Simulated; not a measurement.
# Timings for FeH6: PBE, RPA@PBE and more

FeH6 has 7 atoms, and is taken here with a charge of −4 and with spin multiplicity 5, which need not be its ground state. A run at the RPA@PBE/def2-TZVPD level (102 basis functions) needed 6.5 s, on 4 threads of an Arm Neoverse V2, building on an earlier run. Every run below took under a minute.

Neighbour distances: Fe–H 1.42 to 1.49 Å. Single points, run with an electronic-structure code. Settings: unrestricted; no search from other starts. Each one ran with 4 threads of an Arm Neoverse V2.

| Method | Basis | Energy (hartree) | Correlation energy (hartree) | Wall time | Notes |
| --- | --- | --- | --- | --- | --- |
| PBE-D4 | def2-TZVPD (102 functions) | −1266.27514 | – | 6.5 s | started from an earlier run |
| r²SCAN-D4 | def2-TZVPD (102 functions) | −1266.37888 | – | 15 s | started from an earlier run |
| HF | STO-3G (24 functions) | −1249.69633 | – | 0.10 s |  |
| HSE06-D4 | def2-TZVPD (102 functions) | −1266.18076 | – | 9.0 s | started from an earlier run |
| r²SCAN0-D4 | def2-TZVPD (102 functions) | −1266.28180 | – | 17 s | started from an earlier run |
| r²SCANh-D4 | def2-TZVPD (102 functions) | −1266.33792 | – | 17 s | started from an earlier run |
| PBE-QIDH | def2-TZVPD (102 functions) | −1265.88272 | – | 10 s | 5 frozen orbitals; started from an earlier run |
| MP2 | def2-TZVPD (102 functions) | −1265.34543 | −0.72749 | 2.2 s | 5 frozen orbitals; started from an earlier run |
| RPA@PBE | def2-TZVPD (102 functions) | −1265.68861 | −1.19345 | 6.5 s | 5 frozen orbitals; started from an earlier run |

No ratio to PBE-D4/def2-TZVPD is drawn for the higher levels, because of a start from an earlier run. The highest filled level lies above zero in at least one run, where the extra charge is then held only by the finite basis. ⟨S²⟩ of the unrestricted determinant reaches 7.30, against 6.00 for a pure spin state.

The RPA@PBE/def2-TZVPD run was launched with `dft run in.yaml --threads 4 --pin off --events-out ev --progress --plain --max-ram 3916MiB`.

Each time is the wall time of a single run on a shared host, where other jobs can slow it. The program was a development build of December 2026, and later builds may differ in speed. Results belong to these settings; their convergence is not shown here.
